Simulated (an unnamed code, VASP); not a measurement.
# How long does r²SCAN take for ScF3?

The system is a crystal of composition ScF3. A relaxation of cell and atoms at the r²SCAN+rVV10 level (8 atoms, 6×6×6 k mesh) finished in 2.0 min in the unnamed code, on 4 threads of an Arm Neoverse V1.

Starting cell: 8 atoms, space group C2/m, edges of 5.562, 5.562 and 5.216 Å, angles of 100°, 100° and 119.9°, 16.40 Å³ per atom. Relaxation of cell and atoms, computed with the unnamed code. Settings: plane waves to 500 eV with PAW; a 6×6×6 k mesh; no spin polarisation. r²SCAN+rVV10 took 2.0 min on 4 threads of an Arm Neoverse V1. Result: relaxed volume 14.35 Å³/atom, gap 7.10 eV.

Starting cell: 8 atoms, edges of 5.512, 5.472 and 5.156 Å, angles of 99.7°, 99.6° and 120.2°, 15.82 Å³ per atom. Relaxation of cell and atoms, computed with VASP 6.6.1. Settings: plane waves to 600 eV with PAW (F, Sc_sv); a 4×4×4 k mesh; no spin polarisation; PBEsol. Result: relaxed volume 15.44 Å³/atom, gap 6.57 eV.

The r²SCAN+rVV10 run was launched with `dft run input.yaml --threads 4 --pin off --max-ram 4608MiB --backend cpu --events-out ev --progress --plain --runs-dir out`.

Times are wall-clock times, each measured once on a host shared with other jobs, which makes it rough. The times of the unnamed code are those of a development build of December 2026. Gaps are read on the k mesh, which can miss the band edges. The results hold for the settings shown, and need not be converged.
